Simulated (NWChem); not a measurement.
# What HF and PBE0 cost for CH5AsB

CH5AsB (SMILES [CH2]B[AsH2]) has 8 atoms, and is taken here as neutral and with spin multiplicity 2. A run at the PBE0/def2-SVP level (85 basis functions) finished in 1.9 min in NWChem, on 1 thread of an Intel Xeon Platinum 8259CL (Cascade Lake). Every run below took under five minutes.

Neighbour distances include: B–As 2.04 Å, B–C 1.46 Å, As–H 1.50 Å, C–H 1.08 Å. Single points with forces, run with NWChem 7.3.0. Settings: def2-SVP (85 functions); unrestricted. Each run used 1 thread of an Intel Xeon Platinum 8259CL (Cascade Lake).

| Method | Energy (hartree) | Dipole (D) | Wall time |
| --- | --- | --- | --- |
| HF | −2299.27979 | 1.76 | 53 s |
| PBE0 | −2301.08072 | – | 1.9 min |

No ratio is drawn from the two times, since the runs differ in settings.

The PBE0 run was launched with `nwchem job.nw > job.out`.

Each time is the wall time of a single run on a shared host, where other jobs can slow it. The results hold for the settings shown, and need not be converged.
